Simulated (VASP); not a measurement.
# How long does r²SCAN take for K2SO4?

The system is a periodic cell of composition K2SO4. A run at the r²SCAN level (28 atoms, 3×4×2 k mesh) finished in 4.5 min in VASP, on one NVIDIA H100 GPU and 4 MPI ranks on an AMD EPYC 7R13 (Zen 3). Every run below took under ten minutes.

Cell: 28 atoms, space group Pnma, edges of 7.430, 5.737 and 10.016 Å, angles of 90°, 15.25 Å³ per atom. Single points with forces, stress and field gradients, run with VASP 6.6.1. Settings: a 3×4×2 k mesh; no spin polarisation.

| Method | Basis | Gap (eV) | Pressure (GPa) | Largest force (eV/Å) | Wall time | Hardware |
| --- | --- | --- | --- | --- | --- | --- |
| PBE | PAW (K_sv, O, S), 520 eV | 5.62 | 4.2 | 0.699 | 5.4 min | 1 × NVIDIA H100 + 1 MPI rank, AMD EPYC 7R13 (Zen 3) |
| r²SCAN | PAW (K_sv, O, S), 580 eV | 6.33 | 0.1 | 0.030 | 4.5 min | 1 × NVIDIA H100 + 4 MPI ranks, AMD EPYC 7R13 (Zen 3) |

No cost ratio is given, since the runs differ in hardware and settings. The time of r²SCAN includes a first step with PBE, which took 1.9 min. A busy host probably lengthened the run of PBE.

Each step of the r²SCAN run was launched with `mpirun -np 4 vasp_std > vasp.out`.

Each time is the wall time of a single run on a host shared with other jobs, which makes it rough. Other jobs may have used the GPU too. Gaps are read on the k mesh, which can miss the band edges. The results hold for the settings shown, and need not be converged.
